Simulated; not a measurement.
# The cost of calculations on SnGeO3

The system is a crystal of composition SnGeO3. A run at the HSE06 level (10 atoms, 4×4×4 k mesh) needed 6.8 min, on 4 threads of an AMD EPYC (Zen 3). Every run below took under ten minutes.

Cell: 10 atoms, space group R-3, edges of 7.136 Å, angles of 42.9°, 15.24 Å³ per atom. Single points with forces, stress and bands on a path, computed with an electronic-structure code. Settings: no spin polarisation. Each run used 4 threads of an AMD EPYC (Zen 3).
- PBE (plane waves to 420 eV with PAW; 6×6×6 mesh): 14 s; gap 2.77 eV, pressure 6.6 GPa, largest force 0.334 eV/Å
- r²SCAN (plane waves to 500 eV with PAW; 6×6×6 mesh; also fields on a grid): 25 s; gap 3.06 eV, pressure 1.0 GPa, largest force 0.020 eV/Å
- HSE06 (plane waves to 420 eV with PAW; 4×4×4 mesh): 6.8 min; gap 3.64 eV, pressure 0.5 GPa, largest force 0.150 eV/Å
- PBE0 (plane waves to 420 eV with PAW; 4×4×4 mesh): 6.6 min; gap 4.34 eV, pressure 0.4 GPa, largest force 0.160 eV/Å

No ratio to PBE is drawn for r²SCAN, HSE06 or PBE0, since the runs differ in settings.

Starting cell: 10 atoms, space group R-3, edges of 7.122 Å, angles of 43.8°, 15.69 Å³ per atom. Relaxation of cell and atoms, computed with an electronic-structure code. Further output: fields on a grid. Settings: plane waves to 500 eV with PAW; a 6×6×6 k mesh; no spin polarisation. r²SCAN+rVV10 took 2.6 min on 4 threads of an AMD EPYC (Zen 3). Result: relaxed volume 15.24 Å³/atom, gap 3.03 eV.

The HSE06 run was launched with `dft run input.yaml --threads 4 --pin off --max-ram 6451MiB --backend cpu --events-out ev --progress --plain --runs-dir out`.

Times are wall-clock times, each measured once on a shared host, where other jobs can slow it. The program was a development build of December 2026, and later builds may differ in speed. Gaps are read on the k mesh, which can miss the band edges. The results hold for the settings shown, and need not be converged.
